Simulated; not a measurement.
The cost of calculations on C2H5NO

C2H5NO has 9 atoms, and is taken here with a charge of +1 and with spin multiplicity 2. A run at the ωB97/def2-SVPD level (123 basis functions) finished in 19 s, on 2 threads of an Arm Neoverse V1.

Neighbour distances include: C–O 1.39 Å, C–N 1.26 Å, C–C 1.49 Å, O–H 0.97 Å. Single point with forces, run with an electronic-structure code. Settings: cc-pVTZ (190 functions); unrestricted; no search from other starts. wPBEh took 26 s on 2 threads of an Arm Neoverse V1. Result: energy −208.64939 hartree.

Another geometry was used too. Neighbour distances include: C–O 1.45 Å, C–N 1.50 Å, C–C 1.70 Å, O–H 0.99 Å. The geometry need not be a minimum. Single point, run with an electronic-structure code. Settings: def2-SVPD (123 functions); restricted open-shell. ωB97 took 19 s on 2 threads of an Arm Neoverse V1. Result: energy −208.17841 hartree.

The ωB97/def2-SVPD run was launched with:
    dft run in.yaml --threads 2 --pin off --events-out ev --progress --plain --max-ram 4352MiB

Times are wall-clock times, each measured once on a host shared with other jobs, which makes it rough. The program was a development build of December 2026, and later builds may differ in speed. Unless noted, its times include a search for a lower state from other starts. Results belong to these settings; their convergence is not shown here.
